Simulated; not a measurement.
Timings for CH5OSi: PBE, CCSD(T) and more

CH5OSi has 8 atoms, and is taken here with a charge of +1 and with spin multiplicity 1. A run at the CCSD(T)/def2-TZVPP level (174 basis functions) took 30 s, on 2 threads of an Arm Neoverse V1. Every run below took under a minute.

Neighbour distances include: Si–C 1.93 Å, C–O 1.52 Å, Si–H 1.54 Å, O–H 0.97 to 0.98 Å. Single points, run with an electronic-structure code. Settings: def2-TZVPP (174 functions). Each one ran with 2 threads of an Arm Neoverse V1.

Method     Energy (hartree)  Correlation energy (hartree)  HOMO–LUMO gap (eV)  Wall time  Notes
PBE-D4     −405.22988        –                             –                   2.0 s
r²SCAN-D4  −405.41691        –                             –                   3.9 s
B3LYP-D4   −405.54542        –                             –                   2.4 s
PBE0-D4    −405.26138        –                             4.41                2.5 s
ωB97M-V    −405.44470        –                             –                   8.5 s
CCSD(T)    −404.85030        −0.56828                      –                   30 s       7 frozen orbitals

On like hardware and at like settings, r²SCAN-D4 took about 2.0 times as long as PBE-D4, ωB97M-V about 4.3 times and CCSD(T) about 15 times.

The CCSD(T) run was launched with:
    dft run in.yaml --threads 2 --pin off --events-out ev --progress --plain --max-ram 4352MiB

Times are wall-clock times, each measured once on a shared host, where other jobs can slow it. The program was a development build of December 2026, and later builds may differ in speed. Unless noted, its times include a search for a lower state from other starts. Results belong to these settings; their convergence is not shown here.
